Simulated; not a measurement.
# How long does HSE06 take for Ta7InO19?

The system is a supercell of composition Ta7InO19 with a charge of +1 per cell. A run at the HSE06 level (27 atoms, 1×1×1 shifted k mesh) took 89 s, on 8 threads of an Intel Xeon Platinum 8259CL (Cascade Lake), building on an earlier run.

Cell: 27 atoms, edges of 12.505, 6.727 and 13.272 Å, angles of 68.6°, 30.1° and 81.3°, 18.07 Å³ per atom. Single points with forces, run with an electronic-structure code. Settings: a 1×1×1 shifted k mesh; spin-polarised; total moment held. Hardware for each run: 8 threads of an Intel Xeon Platinum 8259CL (Cascade Lake).

| Method | Basis | Gap (eV) | Largest force (eV/Å) | Net moment (μB) | Wall time | Notes |
| --- | --- | --- | --- | --- | --- | --- |
| PBEsol | PAW (an earlier set), 550 eV | 0.36 | 0.017 | 1.00 | 11 s |  |
| r²SCAN | PAW (an earlier set), 500 eV | 0.55 | 0.263 | 1.00 | 16 s |  |
| HSE06 | PAW (an earlier set), 420 eV | 1.22 | 1.015 | 1.00 | 89 s | started from an earlier run; also populations, field gradients and analysis of states |

No ratio to PBEsol is drawn for r²SCAN or HSE06, since the runs differ in settings. At one k point in this cell, the results of HSE06 may be off.

The HSE06 run was launched with `dft run input.yaml --threads 8 --pin off --max-ram 19783MiB --backend cpu --events-out ev --progress --plain --runs-dir out`.

Times are wall-clock times, each measured once on a shared host, where other jobs can slow it. The program was a development build of December 2026, and later builds may differ in speed. With spin, its times can include a search for a lower state. Gaps lie between the cell's highest filled and lowest empty level on the k mesh. The 1×1×1 mesh is coarse, and a denser one would cost more. Results belong to these settings; their convergence is not shown here.
